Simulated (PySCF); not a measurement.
# Timings for C3H13B2N: ωB97X-D and PBE0

C3H13B2N has 19 atoms, and is taken here as neutral and with spin multiplicity 1. An NMR calculation at the PBE0/pcSseg-1 level (167 basis functions) took 33 s in PySCF, on 1 thread of an Arm Neoverse V1.

Neighbour distances include: C–N 1.46 Å, B–N 1.56 Å, B–C 1.60 Å, B–B 1.93 Å. NMR calculations, run with PySCF 2.14.0 (with in-house routines). Settings: pcSseg-1 (167 functions); density fitting. Each one ran with 1 thread of an Arm Neoverse V1.

| Method | Mean C shielding (ppm) | Mean H shielding (ppm) | HOMO–LUMO gap (eV) | Wall time | Notes |
| --- | --- | --- | --- | --- | --- |
| PBE0 | 170.1 | 30.39 | 9.39 | 33 s | also field gradients |
| ωB97X-D | 170.2 | 30.52 | 13.13 | 43 s |  |

No ratio is drawn from the two times, since the runs differ in settings.

Each time is the wall time of a single run on a host shared with other jobs, which makes it rough. Results belong to these settings; their convergence is not shown here.
